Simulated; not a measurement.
# Ti18H2SO36: results and run times by method

The system is a slab of composition Ti18H2SO36. A run at the HSE06-D3(BJ) level (57 atoms, 3×2×1 k mesh) needed 35 s, on one NVIDIA H100 GPU and 4 threads of an AMD EPYC 7R13 (Zen 3). Every run below took under a minute.

Cell: 57 atoms, edges of 6.497, 8.877 and 24.527 Å, angles of 90°. Single points, run with an electronic-structure code. Settings: a 3×2×1 k mesh; no spin polarisation. Each run used one NVIDIA H100 GPU and 4 threads of an AMD EPYC 7R13 (Zen 3).

| Method | Basis | Gap (eV) | Largest force (eV/Å) | Wall time | Notes |
| --- | --- | --- | --- | --- | --- |
| PBE-D3(BJ) | PAW, 420 eV | 1.30 | 2.404 | 3.1 s | also forces |
| r²SCAN+rVV10 | PAW, 500 eV | 1.54 | 2.633 | 12 s | also forces |
| HSE06-D3(BJ) | PAW, 420 eV | 2.58 | – | 35 s |  |

No ratio to PBE-D3(BJ) is drawn for r²SCAN+rVV10 or HSE06-D3(BJ), since the runs differ in settings. From PBE-D3(BJ) to HSE06-D3(BJ) the gap goes from 1.30 to 2.58 eV. The forces show that the atoms are well away from equilibrium.

Times are wall-clock times, each measured once on a shared host, where other jobs can slow it. Other jobs may have used the GPU too. The times of the program are those of a development build of December 2026. Gaps lie between the cell's highest filled and lowest empty level on the k mesh. Results belong to these settings; their convergence is not shown here.
